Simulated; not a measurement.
# How long does HSE06 take for Li8Nb8O24F?

The system is a supercell of composition Li8Nb8O24F. A run at the HSE06 level (41 atoms, 1×1×1 shifted k mesh) finished in 57 s, on 8 threads of an Intel Xeon Platinum 8488C (Sapphire Rapids), building on an earlier run. Every run below took under a minute.

Cell: 41 atoms, edges of 5.550, 11.101 and 11.101 Å, angles of 55.7°, 10.63 Å³ per atom. Single points with forces, run with an electronic-structure code. Settings: a 1×1×1 shifted k mesh; spin-polarised; total moment held. Each one ran with 8 threads of an Intel Xeon Platinum 8488C (Sapphire Rapids).
- PBE (plane waves to 550 eV with PAW (an earlier set)): 6.7 s; gap 1.18 eV, largest force 0.015 eV/Å, net moment 1.00 μB
- r²SCAN (plane waves to 500 eV with PAW (an earlier set)): 11 s; gap 1.86 eV, largest force 0.325 eV/Å, net moment 1.00 μB
- HSE06 (plane waves to 420 eV with PAW (an earlier set); started from an earlier run; also populations, field gradients and analysis of states): 57 s; gap 3.11 eV, largest force 0.681 eV/Å, net moment 1.00 μB

No ratio to PBE is drawn for r²SCAN or HSE06, since the runs differ in settings. At one k point in this cell, the results of HSE06 may be off.

The HSE06 run was launched with `dft run input.yaml --threads 8 --pin off --max-ram 18841MiB --backend cpu --events-out ev --progress --plain --runs-dir out`.

Times are wall-clock times, each measured once on a shared host, where other jobs can slow it. The times of the program are those of a development build of December 2026. With spin, its times can include a search for a lower state. Gaps lie between the cell's highest filled and lowest empty level on the k mesh. The 1×1×1 mesh is coarse, and a denser one would cost more. The results hold for the settings shown, and need not be converged.
